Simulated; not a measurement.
# The cost of calculations on HfH2Cl3F

HfH2Cl3F has 7 atoms, and is taken here as neutral and with spin multiplicity 1. A geometry optimisation at the PBE0-D4/def2-SVP level (110 basis functions) took 69 s, on 2 threads of an Arm Neoverse V2.

Neighbour distances at the start: Hf–Cl 2.32 to 2.33 Å, Hf–H 1.85 Å, F–H 0.93 Å. No bond of normal length joins HfHCl3 and HF, which come within 1.86 Å. Geometry optimisation, computed with an electronic-structure code. Settings: def2-SVP (110 functions); core potential. PBE0-D4 took 69 s on 2 threads of an Arm Neoverse V2. Result: energy −1528.89264 hartree, dipole 0.46 D.

Neighbour distances at the start: Hf–Cl 2.33 to 2.34 Å, Hf–H 1.85 Å, F–H 0.93 Å. No bond of normal length joins HfHCl3 and HF, which come within 1.86 Å. Geometry optimisation, run with an electronic-structure code. Settings: def2-SVP (110 functions); core potential. CAM-B3LYP took 57 s on 4 threads of an Arm Neoverse V2. Result: energy −1529.42132 hartree, dipole 0.35 D.

The PBE0-D4 run was launched with `dft run input.yaml --threads 2 --pin off --max-ram 3072MiB --backend cpu --events-out ev --progress --plain --runs-dir out`.

Each time is the wall time of a single run on a shared host, where other jobs can slow it. The times of the program are those of a development build of December 2026. Unless noted, its times include a search for a lower state from other starts. Results belong to these settings; their convergence is not shown here.
